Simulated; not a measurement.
# C6H5FO2: results and run times by method

C6H5FO2 (SMILES O=C(O)C1=CC=C(F)C1) has 14 atoms, and is taken here as neutral and with spin multiplicity 1. A run at the CCSD(T)/def2-SVP level (151 basis functions) needed 62 s, on 4 threads of an Arm Neoverse V1. Every run below took under five minutes.

Neighbour distances include: C–F 1.32 Å, C–O 1.21 to 1.34 Å, C–C 1.35 to 1.50 Å, O–H 0.97 Å. Single points, computed with an electronic-structure code. Each run used 4 threads of an Arm Neoverse V1.
- MP2 (def2-TZVPP, 349 functions; 9 frozen orbitals): 13 s; energy −481.10872 hartree, correlation energy −1.64618 hartree
- CCSD(T) (def2-SVP, 151 functions; 9 frozen orbitals): 62 s; energy −480.30779 hartree, correlation energy −1.40718 hartree

No ratio is drawn from the two times, since the runs differ in settings.

Another geometry was used too. Neighbour distances include: C–F 1.33 Å, C–O 1.21 to 1.35 Å, C–C 1.35 to 1.50 Å, O–H 0.97 Å. Single point, computed with an electronic-structure code. Settings: def2-SVP (151 functions); no search from other starts. r²SCAN-D4 took 2.5 s on 4 threads of an Arm Neoverse V1. Result: energy −481.31916 hartree.

The CCSD(T)/def2-SVP run was launched with `dft run input.yaml --threads 4 --pin off --max-ram 7830MiB --events-out events.jsonl --progress --plain --runs-dir runs`.

Times are wall-clock times, each measured once on a host shared with other jobs, which makes it rough. The program was a development build of December 2026, and later builds may differ in speed. Unless noted, its times include a search for a lower state from other starts. The results hold for the settings shown, and need not be converged.
